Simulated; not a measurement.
# What r²SCAN and CCSD(T) cost for C6H8S2

C6H8S2 (SMILES CC(S)c1ccsc1) has 16 atoms, and is taken here as neutral and with spin multiplicity 1. A run at the CCSD(T)/def2-SVP level (160 basis functions) took 45 s, on 4 threads of an Arm Neoverse V1.

Neighbour distances: C–S 1.73 to 1.86 Å, C–C 1.37 to 1.53 Å, S–H 1.35 Å, C–H 1.09 to 1.10 Å. Single points, computed with an electronic-structure code. Each one ran with 4 threads of an Arm Neoverse V1.
- MP2 (def2-TZVPP, 382 functions; 16 frozen orbitals): 15 s; energy −1028.35330 hartree, correlation energy −1.33848 hartree
- CCSD(T) (def2-SVP, 160 functions; 16 frozen orbitals): 45 s; energy −1027.67464 hartree, correlation energy −1.19234 hartree

No cost ratio is given, since the runs differ in settings.

Another geometry was used too. Neighbour distances: C–S 1.72 to 1.86 Å, C–C 1.35 to 1.52 Å, S–H 1.33 Å, C–H 1.07 to 1.09 Å. Single point, run with an electronic-structure code. Settings: def2-SVP (160 functions); no search from other starts. r²SCAN-D4 took 2.6 s on 4 threads of an Arm Neoverse V1. Result: energy −1029.21685 hartree.

The CCSD(T)/def2-SVP run was launched with `dft run input.yaml --threads 4 --pin off --max-ram 7830MiB --events-out events.jsonl --progress --plain --runs-dir runs`.

Times are wall-clock times, each measured once on a shared host, where other jobs can slow it. The program was a development build of December 2026, and later builds may differ in speed. Unless noted, its times include a search for a lower state from other starts. The results hold for the settings shown, and need not be converged.
